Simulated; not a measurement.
# What LDA and CCSD(T) cost for C2H6ClMoNO

C2H6ClMoNO (SMILES C[N]=[Mo]([CH3])(=[O])[Cl]) has 12 atoms, and is taken here as neutral and with spin multiplicity 1. A run at the CCSD(T)/def2-SVP level (135 basis functions) took 36 s, on 4 threads of an Arm Neoverse V2. Every run below took under a minute.

Neighbour distances include: Mo–Cl 2.28 Å, Mo–O 1.67 Å, Mo–N 1.72 Å, Mo–C 2.10 Å. Single points, computed with an electronic-structure code. Settings: core potential. Hardware for each run: 4 threads of an Arm Neoverse V2.

| Method | Basis | Energy (hartree) | Correlation energy (hartree) | HOMO–LUMO gap (eV) | Dipole (D) | Wall time | Notes |
| --- | --- | --- | --- | --- | --- | --- | --- |
| LDA | def2-TZVPP (306 functions) | −735.13064 | – | 3.27 | – | 2.1 s |  |
| revPBE-D4 | def2-TZVPP (306 functions) | −738.40593 | – | 3.35 | – | 3.5 s |  |
| B97M-V | def2-TZVPP (306 functions) | −738.30370 | – | 3.75 | – | 18 s |  |
| r²SCAN-D4 | def2-TZVPP (306 functions) | −738.35163 | – | 3.64 | 2.78 | 9.0 s | also forces |
| HSE06-D4 | def2-TZVPP (306 functions) | −738.01977 | – | 4.61 | – | 6.0 s |  |
| PBE0-D4 | def2-TZVPP (306 functions) | −738.03899 | – | 5.38 | – | 6.0 s |  |
| r²SCAN0-D4 | def2-TZVPP (306 functions) | −738.23817 | – | 5.60 | – | 10 s |  |
| PBE-QIDH | def2-TZVPP (306 functions) | −737.86197 | – | – | – | 14 s | 9 frozen orbitals |
| MP2 | def2-TZVPP (306 functions) | −737.33257 | −1.62116 | – | – | 10 s | 9 frozen orbitals |
| RPA@PBE | def2-TZVPP (306 functions) | −737.99691 | −2.37539 | – | – | 11 s | 9 frozen orbitals |
| CCSD(T) | def2-SVP (135 functions) | −736.54934 | −1.27698 | – | – | 36 s | 9 frozen orbitals |

At the same numerical settings on the same kind of machine, PBE-QIDH/def2-TZVPP took about 6.4 times as long as LDA/def2-TZVPP, MP2/def2-TZVPP about 4.7 times and RPA@PBE/def2-TZVPP about 5.2 times. No ratio to LDA/def2-TZVPP is drawn for r²SCAN-D4/def2-TZVPP or CCSD(T)/def2-SVP, since the runs differ in settings.

The CCSD(T)/def2-SVP run was launched with `dft run in.yaml --threads 4 --pin off --events-out ev --progress --plain --max-ram 11315MiB`.

Each time is the wall time of a single run on a shared host, where other jobs can slow it. The times of the program are those of a development build of December 2026. Unless noted, its times include a search for a lower state from other starts. Results belong to these settings; their convergence is not shown here.
